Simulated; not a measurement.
# What PBE and r²SCAN cost for HgIn

The system is a crystal of composition HgIn. A relaxation of cell and atoms at the r²SCAN level (2 atoms, 18×18×18 k mesh) finished in 2.7 min, on 4 threads of an Intel Xeon at 2.5 GHz (Skylake/Cascade Lake). Every run below took under five minutes.

Starting cell: 2 atoms, space group R-3m, edges of 4.917 Å, angles of 43.6°, 25.65 Å³ per atom. Relaxations of cell and atoms, computed with an electronic-structure code. Settings: an 18×18×18 k mesh; no spin polarisation.
- PBE (plane waves to 420 eV with PAW): 1.8 min on 1 thread of an Arm Neoverse V2; relaxed volume 27.21 Å³/atom, no gap
- r²SCAN (plane waves to 500 eV with PAW): 2.7 min on 4 threads of an Intel Xeon at 2.5 GHz (Skylake/Cascade Lake); relaxed volume 25.85 Å³/atom, no gap

No ratio is drawn from the two times, since the runs differ in hardware and settings.

The r²SCAN run was launched with `dft run input.yaml --threads 4 --pin off --max-ram 8192MiB --backend cpu --events-out ev --progress --plain --runs-dir out`.

Times are wall-clock times, each measured once on a shared host, where other jobs can slow it. The times of the program are those of a development build of December 2026. Results belong to these settings; their convergence is not shown here.
